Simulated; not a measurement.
# MnF3 at 12 levels of theory: results, times and hardware

MnF3 has 4 atoms, and is taken here as neutral and with spin multiplicity 5, which need not be its ground state. A run at the CCSD(T)/def2-TZVPP level (157 basis functions) needed 1.9 min, on 2 threads of an Intel Xeon 6975P-C (Granite Rapids), building on an earlier run. Every run below took under five minutes.

Neighbour distances: Mn–F 1.72 to 1.75 Å. Single points, computed with an electronic-structure code. Settings: unrestricted; no search from other starts; started from an earlier run. Each run used 2 threads of an Intel Xeon 6975P-C (Granite Rapids).

| Method | Basis | Energy (hartree) | Correlation energy (hartree) | Wall time | Notes |
| --- | --- | --- | --- | --- | --- |
| BLYP-D4 | def2-TZVP (138 functions) | −1450.83855 | – | 1.6 s |  |
| PBE-D4 | def2-TZVP (138 functions) | −1450.28311 | – | 1.5 s |  |
| B97M-V | def2-TZVP (138 functions) | −1450.41055 | – | 4.6 s |  |
| r²SCAN-D4 | def2-TZVP (138 functions) | −1450.65586 | – | 2.7 s |  |
| HF | def2-TZVP (138 functions) | −1448.34329 | – | 4.2 s |  |
| HSE06-D4 | def2-TZVP (138 functions) | −1450.25746 | – | 2.5 s |  |
| r²SCAN0-D4 | def2-TZVP (138 functions) | −1450.56572 | – | 4.0 s |  |
| ωB97M-V | def2-TZVP (138 functions) | −1450.62988 | – | 15 s |  |
| B2PLYP | def2-TZVP (138 functions) | −1450.42237 | – | 3.6 s | 8 frozen orbitals |
| MP2 | def2-TZVP (138 functions) | −1449.49493 | −1.15164 | 2.3 s | 8 frozen orbitals |
| RPA@PBE | def2-TZVP (138 functions) | −1449.97735 | −1.78977 | 3.8 s | 8 frozen orbitals |
| CCSD(T) | def2-TZVPP (157 functions) | −1449.64408 | −1.29209 | 1.9 min | 8 frozen orbitals |

No ratio to PBE-D4/def2-TZVP is drawn for the higher levels, because of different settings or a start from an earlier run.

The CCSD(T)/def2-TZVPP run was launched with `dft run in.yaml --threads 2 --pin off --events-out ev --progress --plain --max-ram 4352MiB`.

Each time is the wall time of a single run on a host shared with other jobs, which makes it rough. The program was a development build of December 2026, and later builds may differ in speed. The results hold for the settings shown, and need not be converged.
